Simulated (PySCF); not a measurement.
# Timings for C9H7O3: HSE06, B3LYP and more

C9H7O3 (SMILES Cc1ccc(C=O)c(C(=O)[O-])c1) has 19 atoms, and is taken here with a charge of −1 and with spin multiplicity 1. A run at the B3LYP-D3(BJ)/ma-def2-SVP level (251 basis functions) needed 17 s in PySCF, on 1 thread of an Intel Xeon 6975P-C (Granite Rapids). Every run below took under a minute.

Neighbour distances: C–O 1.22 to 1.25 Å, C–C 1.39 to 1.55 Å, C–H 1.09 to 1.11 Å. Single points, computed with PySCF 2.14.0 (with in-house routines). Settings: ma-def2-SVP (251 functions); density fitting. Each run used 1 thread of an Intel Xeon 6975P-C (Granite Rapids).

| Method | Energy (hartree) | HOMO–LUMO gap (eV) | Wall time |
| --- | --- | --- | --- |
| B3LYP-D3(BJ) | −572.56749 | 3.57 | 17 s |
| HSE06 | −571.93222 | 3.25 | 44 s |
| ωB97X-D3(BJ) | −572.73041 | 8.47 | 22 s |

Each time is the wall time of a single run on a shared host, where other jobs can slow it. Results belong to these settings; their convergence is not shown here.
